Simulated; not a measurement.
The cost of calculations on C3H7BrO2Si

C3H7BrO2Si (SMILES C=C(OC)O[SiH2]Br) has 14 atoms, and is taken here as neutral and with spin multiplicity 1. A run at the CCSD(T)/def2-SVP level (155 basis functions) finished in 44 s, on 4 threads of an Arm Neoverse V2.

Neighbour distances include: Si–Br 2.24 Å, Si–O 1.70 Å, C–O 1.36 to 1.42 Å, C–C 1.35 Å. Single points, run with an electronic-structure code. Each run used 4 threads of an Arm Neoverse V2.

Method   Basis                       Energy (hartree)  Correlation energy (hartree)  Wall time  Notes
MP2      def2-TZVPP (343 functions)  −3130.29221       −1.35765                      9.3 s      19 frozen orbitals
CCSD(T)  def2-SVP (155 functions)    −3129.38037       −1.18210                      44 s       19 frozen orbitals

No ratio is drawn from the two times, since the runs differ in settings.

Another geometry was used too. Neighbour distances include: Si–Br 2.21 Å, Si–O 1.63 Å, C–O 1.34 to 1.41 Å, C–C 1.32 Å. Single point, run with an electronic-structure code. Settings: def2-SVP (155 functions); no search from other starts. r²SCAN-D4 took 2.0 s on 4 threads of an Arm Neoverse V2. Result: energy −3131.89291 hartree.

The CCSD(T)/def2-SVP run was launched with:
    dft run input.yaml --threads 4 --pin off --max-ram 7830MiB --events-out events.jsonl --progress --plain --runs-dir runs

Each time is the wall time of a single run on a shared host, where other jobs can slow it. The times of the program are those of a development build of December 2026. Unless noted, its times include a search for a lower state from other starts. The results hold for the settings shown, and need not be converged.
